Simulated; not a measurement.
# Timings for C5H6ClN3: r²SCAN, CCSD(T) and more

C5H6ClN3 (SMILES C=Cc1nc(Cl)n(C)n1) has 15 atoms, and is taken here as neutral and with spin multiplicity 1. A run at the CCSD(T)/def2-SVP level (160 basis functions) finished in 70 s, on 4 threads of an Arm Neoverse V1. Every run below took under five minutes.

Neighbour distances include: C–Cl 1.70 Å, N–N 1.34 Å, C–N 1.30 to 1.44 Å, C–C 1.34 to 1.46 Å. Single points, computed with an electronic-structure code. Hardware for each run: 4 threads of an Arm Neoverse V1.

| Method | Basis | Energy (hartree) | Correlation energy (hartree) | Wall time | Notes |
| --- | --- | --- | --- | --- | --- |
| MP2 | def2-TZVPP (374 functions) | −817.37181 | −1.58821 | 16 s | 13 frozen orbitals |
| CCSD(T) | def2-SVP (160 functions) | −816.60867 | −1.38468 | 70 s | 13 frozen orbitals |

No ratio is drawn from the two times, since the runs differ in settings.

Another geometry was used too. Neighbour distances include: C–Cl 1.69 Å, N–N 1.34 Å, C–N 1.31 to 1.43 Å, C–C 1.33 to 1.44 Å. Single point, computed with an electronic-structure code. Settings: def2-SVP (160 functions); no search from other starts. r²SCAN-D4 took 2.5 s on 4 threads of an Arm Neoverse V1. Result: energy −817.93147 hartree.

The CCSD(T)/def2-SVP run was launched with `dft run input.yaml --threads 4 --pin off --max-ram 7830MiB --events-out events.jsonl --progress --plain --runs-dir runs`.

Times are wall-clock times, each measured once on a shared host, where other jobs can slow it. The times of the program are those of a development build of December 2026. Unless noted, its times include a search for a lower state from other starts. The results hold for the settings shown, and need not be converged.
